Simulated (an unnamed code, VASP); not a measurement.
How long does r²SCAN take for RhBCl6?

The system is a crystal of composition RhBCl6. A relaxation of cell and atoms at the r²SCAN+rVV10 level (8 atoms, 6×6×6 k mesh) took 2.0 min in the unnamed code, on 4 threads of an Arm Neoverse V1.

Starting cell: 8 atoms, space group R-3, edges of 6.822 Å, angles of 112.3°, 26.82 Å³ per atom. Relaxation of cell and atoms, run with the unnamed code. Settings: plane waves to 500 eV with PAW; a 6×6×6 k mesh; no spin polarisation. r²SCAN+rVV10 took 2.0 min on 4 threads of an Arm Neoverse V1. Result: relaxed volume 22.39 Å³/atom, gap 2.33 eV.

The cell is the same as at the start above. Single point with forces and stress, run with VASP 6.6.1. Settings: plane waves to 500 eV with PAW (B, Cl, Rh_pv); a 4×4×4 k mesh; no spin polarisation; PBEsol. Result: gap 2.10 eV, pressure −0.2 GPa, largest force 0.019 eV/Å.

The r²SCAN+rVV10 run was launched with:
    dft run input.yaml --threads 4 --pin off --max-ram 4608MiB --backend cpu --events-out ev --progress --plain --runs-dir out

Times are wall-clock times, each measured once on a host shared with other jobs, which makes it rough. The times of the unnamed code are those of a development build of December 2026. Gaps are read on the k mesh, which can miss the band edges. Results belong to these settings; their convergence is not shown here.
